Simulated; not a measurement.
Timings for GaAlSiNH3: r²SCAN and PBE0

GaAlSiNH3 has 7 atoms, and is taken here as neutral and with spin multiplicity 3, which need not be its ground state. A run at the PBE0/def2-TZVPD level (204 basis functions) took 37 s, on 1 thread of an Intel Xeon Platinum 8259CL (Cascade Lake).

Neighbour distances include: Ga–N 1.93 Å, Al–Si 2.63 Å, Si–N 1.70 Å, Al–N 1.91 Å. Single point, computed with an electronic-structure code. Settings: def2-TZVPD (204 functions); unrestricted. PBE0 took 37 s on 1 thread of an Intel Xeon Platinum 8259CL (Cascade Lake). Result: energy −2512.74863 hartree.

Another geometry was used too. Neighbour distances include: Ga–N 1.91 Å, Al–Si 2.61 Å, Si–N 1.70 Å, Al–N 1.91 Å. Single point, computed with an electronic-structure code. Settings: def2-SVP (97 functions); unrestricted; no search from other starts. r²SCAN-D4 took 8.1 s on 1 thread of an Intel Xeon Platinum 8259CL (Cascade Lake). Result: energy −2512.71823 hartree.

The PBE0/def2-TZVPD run was launched with:
    dft run input.yaml --threads 1 --pin off --max-ram 2610MiB --events-out events.jsonl --progress --plain --runs-dir runs

Times are wall-clock times, each measured once on a shared host, where other jobs can slow it. The times of the program are those of a development build of December 2026. Unless noted, its times include a search for a lower state from other starts. Results belong to these settings; their convergence is not shown here.
